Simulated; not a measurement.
# How long does CCSD(T) take for C4H11BO3?

C4H11BO3 has 19 atoms, and is taken here as neutral and with spin multiplicity 1. A run at the CCSD(T)/def2-SVP level (159 basis functions) needed 46 s, on 8 threads of an Arm Neoverse V2. Every run below took under a minute.

Neighbour distances include: C–O 1.43 Å, B–O 1.36 to 1.37 Å, C–C 1.52 to 1.53 Å, O–H 0.96 Å. Single points, computed with an electronic-structure code. Each run used 8 threads of an Arm Neoverse V2.

| Method | Basis | Energy (hartree) | Dipole (D) | Wall time | Notes |
| --- | --- | --- | --- | --- | --- |
| LDA | def2-TZVPP | −406.53194 | 0.40 | 2.4 s | also forces |
| PBE-D4 | def2-TZVPP | −409.41895 | 0.38 | 3.6 s | also forces |
| B97M-V | def2-TZVPP | −409.86368 | 0.36 | 14 s | also forces |
| r²SCAN-D4 | def2-TZVPP | −409.69286 | 0.40 | 6.5 s | also forces |
| B3LYP-D4 | def2-TZVPP | −409.94913 | 0.42 | 7.4 s | also forces |
| PBE0-D4 | def2-TZVPP | −409.45380 | 0.42 | 7.4 s | also forces |
| ωB97M-V | def2-TZVPP | −409.75092 | 0.42 | 16 s | also forces |
| B2PLYP | def2-TZVPP | −409.59288 | – | 10 s |  |
| MP2 | def2-TZVPP | −409.00900 | – | 7.9 s |  |
| CCSD(T) | def2-SVP (159 functions) | −408.34174 | – | 46 s |  |

With matching settings and hardware, r²SCAN-D4/def2-TZVPP took about 1.8 times as long as PBE-D4/def2-TZVPP, and ωB97M-V/def2-TZVPP about 4.4 times. No ratio to PBE-D4/def2-TZVPP is drawn for B2PLYP/def2-TZVPP, MP2/def2-TZVPP or CCSD(T)/def2-SVP, since the runs differ in settings.

The CCSD(T)/def2-SVP run was launched with `dft run input.yaml --threads 8 --pin off --max-ram 18432MiB --backend cpu --events-out ev --progress --plain --runs-dir out`.

Times are wall-clock times, each measured once on a shared host, where other jobs can slow it. The times of the program are those of a development build of December 2026. Unless noted, its times include a search for a lower state from other starts. Results belong to these settings; their convergence is not shown here.
